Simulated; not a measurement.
Timings for NbTe2: LDA and r²SCAN

The system is a crystal of composition NbTe2. A run at the r²SCAN level (3 atoms, 5×5×5 k mesh) finished in 16 s, on 4 threads of an Intel Xeon Platinum 8259CL (Cascade Lake). Every run below took under a minute.

Cell: 3 atoms, space group R-3m, edges of 6.776 Å, angles of 36°, 32.04 Å³ per atom. Single points with forces, stress and populations, computed with an electronic-structure code. Settings: a 5×5×5 k mesh; spin-polarised.

Method  Basis        Gap (eV)  Pressure (GPa)  Largest force (eV/Å)  Net moment (μB)  Wall time  Hardware                                              Notes
LDA+U   PAW, 420 eV  none      −5.4            0.051                 0.00             5.0 s      2 threads, Arm Neoverse N1                            U = 4 eV on Nb; total moment held
r²SCAN  PAW, 500 eV  none      −2.6            0.264                 1.02             16 s       4 threads, Intel Xeon Platinum 8259CL (Cascade Lake)  also fields on a grid

No cost ratio is given, since the runs differ in hardware and settings.

The r²SCAN run was launched with:
    dft run input.yaml --threads 4 --pin off --max-ram 6144MiB --backend cpu --events-out ev --progress --plain --runs-dir out

Times are wall-clock times, each measured once on a host shared with other jobs, which makes it rough. The times of the program are those of a development build of December 2026. With spin, its times can include a search for a lower state. The results hold for the settings shown, and need not be converged.
